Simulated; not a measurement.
The cost of calculations on C2H3BN

C2H3BN (SMILES [C]#CBN) has 7 atoms, and is taken here as neutral and with spin multiplicity 2. A run at the CCSD(T)/def2-TZVPP level (166 basis functions) finished in 2.8 min, on 2 threads of an Arm Neoverse V1.

Neighbour distances include: C–C 1.21 Å, B–N 1.39 Å, B–C 1.53 Å, N–H 1.01 Å. Single points, computed with an electronic-structure code. Settings: def2-TZVPP (166 functions); unrestricted. Each one ran with 2 threads of an Arm Neoverse V1.

Method     Energy (hartree)  Correlation energy (hartree)  Wall time  Notes
PBE-D4     −157.33937        –                             7.5 s
r²SCAN-D4  −157.45489        –                             17 s
B3LYP-D4   −157.56324        –                             12 s
PBE0-D4    −157.35084        –                             12 s
ωB97M-V    −157.48207        –                             43 s
CCSD(T)    −157.20162        −0.61765                      2.8 min    4 frozen orbitals

No ratio to PBE-D4 is drawn for the higher levels, because of different settings or searches for a lower state. ⟨S²⟩ of the unrestricted determinant reaches 1.15, against 0.75 for a pure spin state. The T1 diagnostic reaches 0.047, so coupled cluster is less dependable here than usual.

The CCSD(T) run was launched with:
    dft run in.yaml --threads 2 --pin off --events-out ev --progress --plain --max-ram 4352MiB

Each time is the wall time of a single run on a host shared with other jobs, which makes it rough. The times of the program are those of a development build of December 2026. Unless noted, its times include a search for a lower state from other starts. Results belong to these settings; their convergence is not shown here.
